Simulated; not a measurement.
InBH3F at 11 levels of theory: results, times and hardware

InBH3F (SMILES [BH2][InH][F]) has 6 atoms, and is taken here as neutral and with spin multiplicity 1. A run at the CCSD(T)/def2-TZVPP level (154 basis functions) finished in 31 s, on 2 threads of an Intel Xeon Platinum 8375C (Ice Lake).

Neighbour distances: In–F 1.97 Å, In–B 2.24 Å, In–H 1.71 Å, B–H 1.19 Å. Single points, run with an electronic-structure code. Settings: core potential. Each run used 2 threads of an Intel Xeon Platinum 8375C (Ice Lake).

Method     Basis                       Energy (hartree)  Correlation energy (hartree)  HOMO–LUMO gap (eV)  Dipole (D)  Wall time  Notes
LDA        def2-TZVPP (154 functions)  −315.38425        –                             2.64                –           1.4 s
BLYP-D4    def2-TZVPP (154 functions)  −316.59924        –                             2.87                –           2.2 s
B97M-V     def2-TZVPP (154 functions)  −316.63608        –                             3.44                –           6.5 s
r²SCAN-D4  def2-TZVPP (154 functions)  −316.66840        –                             3.46                3.40        4.4 s      also forces
HSE06-D4   def2-TZVPP (154 functions)  −316.51536        –                             4.27                –           2.4 s
LC-ωPBE    def2-TZVPP (154 functions)  −316.61493        –                             10.00               –           2.4 s
PBE0-D4    def2-TZVPP (154 functions)  −316.52332        –                             5.05                –           2.6 s
B2PLYP     def2-TZVPP (154 functions)  −316.36321        –                             –                   –           5.5 s      6 frozen orbitals
MP2        def2-QZVPP (286 functions)  −315.98187        −0.86010                      –                   –           17 s       6 frozen orbitals
RPA@PBE    def2-TZVPP (154 functions)  −316.06263        −0.99752                      –                   –           6.5 s      6 frozen orbitals
CCSD(T)    def2-TZVPP (154 functions)  −315.78903        −0.67516                      –                   –           31 s       6 frozen orbitals

With matching settings and hardware, B2PLYP/def2-TZVPP took about 4.1 times as long as LDA/def2-TZVPP, RPA@PBE/def2-TZVPP about 4.8 times and CCSD(T)/def2-TZVPP about 23 times. No ratio to LDA/def2-TZVPP is drawn for r²SCAN-D4/def2-TZVPP or MP2/def2-QZVPP, since the runs differ in settings.

The CCSD(T)/def2-TZVPP run was launched with:
    dft run in.yaml --threads 2 --pin off --events-out ev --progress --plain --max-ram 4352MiB

Times are wall-clock times, each measured once on a host shared with other jobs, which makes it rough. The program was a development build of December 2026, and later builds may differ in speed. Unless noted, its times include a search for a lower state from other starts. Results belong to these settings; their convergence is not shown here.
